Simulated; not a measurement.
# Timings for Si215Te: PBE, HSE06 and more

The system is a supercell of composition Si215Te with a charge of +1 per cell. A run at the HSE06 level (216 atoms, 1×1×1 shifted k mesh) needed 8.0 min, on one NVIDIA GB200 GPU and 8 threads of an Arm Neoverse V2.

Cell: 216 atoms, edges of 16.298 Å, angles of 90°, 20.04 Å³ per atom. Single points with forces and populations, run with an electronic-structure code. Settings: spin-polarised.

| Method | Basis | k mesh | Gap (eV) | Largest force (eV/Å) | Net moment (μB) | Wall time | Hardware | Notes |
| --- | --- | --- | --- | --- | --- | --- | --- | --- |
| PBE | PAW, 420 eV | 1×1×1 shifted | 0.08 | 0.049 | 0.97 | 42 s | 1 × NVIDIA H100 + 4 threads, AMD EPYC 7R13 (Zen 3) | symmetry off; also analysis of states |
| PBEsol | PAW, 420 eV | 2×2×2 shifted | 0.04 | 0.097 | 0.83 | 60 s | 1 × NVIDIA H100 + 4 threads, AMD EPYC 7R13 (Zen 3) |  |
| r²SCAN | PAW, 500 eV | 1×1×1 shifted | 0.15 | 0.058 | 1.00 | 69 s | 1 × NVIDIA H100 + 4 threads, AMD EPYC 7R13 (Zen 3) | symmetry off; also analysis of states |
| HSE06 | PAW, 420 eV | 1×1×1 shifted | – | 0.076 | – | 8.0 min | 1 × NVIDIA GB200 + 8 threads, Arm Neoverse V2 | symmetry off; also analysis of states |

No ratio to PBE is drawn for r²SCAN or HSE06, since the runs differ in hardware or settings. At one k point in this cell, the results of HSE06 may be off.

The HSE06 run was launched with `dft run in.yaml --threads 8 --pin off --max-ram 118750MiB --runs-dir r --events-out ev --progress --plain --backend cuda --devices 0, --max-vram 170GiB`.

Each time is the wall time of a single run on a shared host, where other jobs can slow it. Other jobs may have used the GPU too. The program was a development build of December 2026, and later builds may differ in speed. With spin, its times can include a search for a lower state. Gaps lie between the cell's highest filled and lowest empty level on the k mesh. The results hold for the settings shown, and need not be converged.
